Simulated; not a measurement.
Timings for C2H3I3Sn: PBE, PBE0 and more

C2H3I3Sn has 9 atoms, and is taken here as neutral and with spin multiplicity 3, which need not be its ground state. A run at the PBE0-D4/def2-TZVP level (280 basis functions) needed 31 s, on one NVIDIA H100 GPU and 2 threads of an AMD EPYC 7R13 (Zen 3).

Neighbour distances: Sn–I 2.71 to 2.72 Å, Sn–C 2.15 Å, C–C 1.34 Å, C–H 1.10 to 1.11 Å. Single points, computed with an electronic-structure code. Settings: def2-TZVP (280 functions); unrestricted; no search from other starts; core potential. Hardware for each run: one NVIDIA H100 GPU and 2 threads of an AMD EPYC 7R13 (Zen 3).

Method     Energy (hartree)  Wall time  Notes
PBE-D4     −1185.35922       15 s       started from an earlier run
r²SCAN-D4  −1185.86855       19 s       started from an earlier run
PBE0-D4    −1185.43506       31 s

No ratio to PBE-D4 is drawn for r²SCAN-D4 or PBE0-D4, because of different settings or a start from an earlier run.

The PBE0-D4 run was launched with:
    dft run in.yaml --threads 2 --pin off --events-out ev --progress --plain --max-ram 32768MiB --backend cuda --devices 0, --max-vram 18GiB

Times are wall-clock times, each measured once on a shared host, where other jobs can slow it. Other jobs may have used the GPU too. The times of the program are those of a development build of December 2026. The results hold for the settings shown, and need not be converged.
